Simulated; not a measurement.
# LiSiNHTe at 2 levels of theory: results, times and hardware

LiSiNHTe (SMILES [Li]1[Si]N[Te]1) has 5 atoms, and is taken here as neutral and with spin multiplicity 2. A run at the r²SCAN-D4/def2-SVP level (72 basis functions) took 6.6 s, on 1 thread of an Arm Neoverse V1.

Neighbour distances include: N–Te 2.15 Å, Li–Te 2.60 Å, Si–N 1.67 Å, Li–Si 2.52 Å. Single points, run with an electronic-structure code. Settings: unrestricted. Each run used 1 thread of an Arm Neoverse V1.

| Method | Basis | Energy (hartree) | Wall time | Notes |
| --- | --- | --- | --- | --- |
| r²SCAN-D4 | def2-SVP (72 functions) | −620.28105 | 6.6 s | no search from other starts; core potential |
| HF | STO-3G (47 functions) | −6894.44125 | 3.9 s |  |

No ratio is drawn from the two times, since the runs differ in settings.

The r²SCAN-D4/def2-SVP run was launched with `dft run input.yaml --threads 1 --pin off --max-ram 2610MiB --events-out events.jsonl --progress --plain --runs-dir runs`.

Each time is the wall time of a single run on a shared host, where other jobs can slow it. The program was a development build of December 2026, and later builds may differ in speed. Unless noted, its times include a search for a lower state from other starts. The results hold for the settings shown, and need not be converged.
